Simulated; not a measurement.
# CH6BSi at 2 levels of theory: results, times and hardware

CH6BSi (SMILES [BH3-]C[SiH]) has 9 atoms, and is taken here with a charge of −1 and with spin multiplicity 1. A run at the r²SCAN-D4/def2-SVPD level (112 basis functions) needed 1.6 s, on 2 threads of an Arm Neoverse V2.

Neighbour distances include: Si–C 1.85 Å, B–C 1.68 Å, Si–H 1.52 Å, C–H 1.10 Å. Single points, computed with an electronic-structure code. Each run used 2 threads of an Arm Neoverse V2.

| Method | Basis | Energy (hartree) | Wall time | Notes |
| --- | --- | --- | --- | --- |
| r²SCAN-D4 | def2-SVPD (112 functions) | −355.81144 | 1.6 s | no search from other starts |
| HF | STO-3G (25 functions) | −350.68159 | 0.08 s |  |

No ratio is drawn from the two times, since the runs differ in settings.

The r²SCAN-D4/def2-SVPD run was launched with `dft run input.yaml --threads 2 --pin off --max-ram 4350MiB --events-out events.jsonl --progress --plain --runs-dir runs`.

Times are wall-clock times, each measured once on a shared host, where other jobs can slow it. The times of the program are those of a development build of December 2026. Unless noted, its times include a search for a lower state from other starts. Results belong to these settings; their convergence is not shown here.
